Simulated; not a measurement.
# How long does B97 take for CH2BNTe?

CH2BNTe has 6 atoms, and is taken here with a charge of +1 and with spin multiplicity 2. A run at the B97/x2c-TZVPPall level (181 basis functions) needed 26 s, on 2 threads of an Arm Neoverse V1. Every run below took under a minute.

Neighbour distances include: C–Te 2.16 Å, B–Te 2.21 Å, C–N 1.28 Å, B–N 1.44 Å. Single points, computed with an electronic-structure code. Settings: unrestricted. Each run used 2 threads of an Arm Neoverse V1.
- RPBE-D4 (def2-mTZVP, 99 functions; core potential): 9.0 s; energy −386.70800 hartree
- B97 (x2c-TZVPPall, 181 functions; scalar-relativistic; also forces): 26 s; energy −6912.39285 hartree

No ratio is drawn from the two times, since the runs differ in settings.

The B97/x2c-TZVPPall run was launched with `dft run in.yaml --threads 2 --pin off --events-out ev --progress --plain --max-ram 4352MiB`.

Each time is the wall time of a single run on a host shared with other jobs, which makes it rough. The program was a development build of December 2026, and later builds may differ in speed. Unless noted, its times include a search for a lower state from other starts. The results hold for the settings shown, and need not be converged.
